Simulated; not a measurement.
# The cost of calculations on CdH2O2

CdH2O2 has 5 atoms, and is taken here with a charge of −1 and with spin multiplicity 2. A run at the PBE0-D4/def2-TZVPD level (138 basis functions) needed 1.9 s, on 4 threads of an AMD EPYC 7R43 (Zen 3).

Neighbour distances: Cd–O 1.96 Å, O–H 0.96 Å. Single points, computed with an electronic-structure code. Settings: def2-TZVPD (138 functions); unrestricted; core potential. Hardware for each run: 4 threads of an AMD EPYC 7R43 (Zen 3).

| Method | Energy (hartree) | Wall time | Notes |
| --- | --- | --- | --- |
| PBE-D4 | −319.35035 | 1.2 s | no search from other starts; started from an earlier run |
| r²SCAN-D4 | −319.47956 | 2.5 s | no search from other starts; started from an earlier run |
| PBE0-D4 | −319.32506 | 1.9 s |  |

No ratio to PBE-D4 is drawn for r²SCAN-D4 or PBE0-D4, because of different settings or a start from an earlier run. The highest filled level lies above zero in at least one run, where the extra charge is then held only by the finite basis.

The PBE0-D4 run was launched with `dft run in.yaml --threads 4 --pin off --events-out ev --progress --plain --max-ram 3916MiB`.

Each time is the wall time of a single run on a host shared with other jobs, which makes it rough. The times of the program are those of a development build of December 2026. Unless noted, its times include a search for a lower state from other starts. The results hold for the settings shown, and need not be converged.
